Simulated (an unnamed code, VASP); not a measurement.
# How long does r²SCAN take for Zn2H?

The system is a crystal of composition Zn2H. A relaxation of cell and atoms at the r²SCAN level (3 atoms, 18×18×8 k mesh) took 35 s in the unnamed code, on 1 thread of an AMD EPYC 9R45 (Zen 5).

Starting cell: 3 atoms, space group P-3m1, edges of 2.621, 2.621 and 5.632 Å, angles of 90°, 90° and 120°, 11.17 Å³ per atom. Relaxation of cell and atoms, computed with the unnamed code. Settings: plane waves to 500 eV with PAW; an 18×18×8 k mesh; no spin polarisation. r²SCAN took 35 s on 1 thread of an AMD EPYC 9R45 (Zen 5). Result: relaxed volume 11.17 Å³/atom, no gap.

Another cell: 3 atoms, space group P-3m1, edges of 2.885, 2.885 and 4.866 Å, angles of 90°, 90° and 120°, 11.69 Å³ per atom. Single point with forces and stress, run with VASP 6.6.1. Settings: plane waves to 500 eV with PAW (H, Zn); a 9×9×6 k mesh; no spin polarisation; PBE. Result: no gap, pressure 0.1 GPa.

The r²SCAN run was launched with `dft run input.yaml --threads 1 --pin off --max-ram 2560MiB --backend cpu --events-out ev --progress --plain --runs-dir out`.

Each time is the wall time of a single run on a host shared with other jobs, which makes it rough. The unnamed code was a development build of December 2026, and later builds may differ in speed. Results belong to these settings; their convergence is not shown here.
